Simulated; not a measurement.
# Timings for CHF2Ge: PBE0 and CCSD(T)

CHF2Ge (SMILES F[C](F)=[GeH+]) has 5 atoms, and is taken here with a charge of +1 and with spin multiplicity 1. A run at the CCSD(T)/def2-TZVPP level (155 basis functions) needed 25 s, on 1 thread of an Intel Xeon 6975P-C (Granite Rapids). Every run below took under a minute.

Neighbour distances: Ge–C 2.12 Å, C–F 1.26 Å, Ge–H 1.59 Å. Single points, run with an electronic-structure code. Hardware for each run: 1 thread of an Intel Xeon 6975P-C (Granite Rapids).

| Method | Basis | Energy (hartree) | Correlation energy (hartree) | HOMO–LUMO gap (eV) | Wall time | Notes |
| --- | --- | --- | --- | --- | --- | --- |
| PBE0 | def2-TZVPD (180 functions) | −2314.62101 | – | 4.78 | 3.9 s | also forces |
| CCSD(T) | def2-TZVPP (155 functions) | −2313.33377 | −0.89084 | – | 25 s | 12 frozen orbitals |

No ratio is drawn from the two times, since the runs differ in settings.

The CCSD(T)/def2-TZVPP run was launched with `dft run input.yaml --threads 1 --pin off --max-ram 2610MiB --events-out events.jsonl --progress --plain --runs-dir runs`.

Each time is the wall time of a single run on a shared host, where other jobs can slow it. The times of the program are those of a development build of December 2026. Unless noted, its times include a search for a lower state from other starts. The results hold for the settings shown, and need not be converged.
